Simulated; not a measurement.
# Ge31Si31 at 2 levels of theory: results, times and hardware

The system is a supercell of composition Ge31Si31 with a charge of −2 per cell. A run at the HSE06 level (62 atoms, 1×1×1 shifted k mesh) needed 44 s, on one NVIDIA H100 GPU and 4 threads of an AMD EPYC 7R13 (Zen 3). Every run below took under a minute.

Cell: 62 atoms, edges of 11.079 Å, angles of 90°, 21.94 Å³ per atom. Single point with forces, populations and analysis of states, computed with an electronic-structure code. Settings: plane waves to 420 eV with PAW; a 1×1×1 shifted k mesh; no spin polarisation; symmetry off. HSE06 took 44 s on one NVIDIA H100 GPU and 4 threads of an AMD EPYC 7R13 (Zen 3). Result: largest force 0.123 eV/Å.

At one k point in this cell, the results of HSE06 may be off.

Starting cell: 62 atoms, edges of 11.079 Å, angles of 90°, 21.94 Å³ per atom. Its atoms' positions may differ from those above. Relaxation of the atoms, computed with an electronic-structure code. Further output: populations. Settings: plane waves to 420 eV with PAW; a 1×1×1 shifted k mesh; no spin polarisation; symmetry off. PBEsol took 9.5 s on one NVIDIA H100 GPU and 4 threads of an AMD EPYC 7R13 (Zen 3). Result: gap 0.19 eV.

The HSE06 run was launched with `dft run in.yaml --threads 4 --pin off --max-ram 42750MiB --runs-dir r --events-out ev --progress --plain --backend cuda --devices 0, --max-vram 37GiB`.

Times are wall-clock times, each measured once on a host shared with other jobs, which makes it rough. Other jobs may have used the GPU too. The program was a development build of December 2026, and later builds may differ in speed. Gaps lie between the cell's highest filled and lowest empty level on the k mesh. Results belong to these settings; their convergence is not shown here.
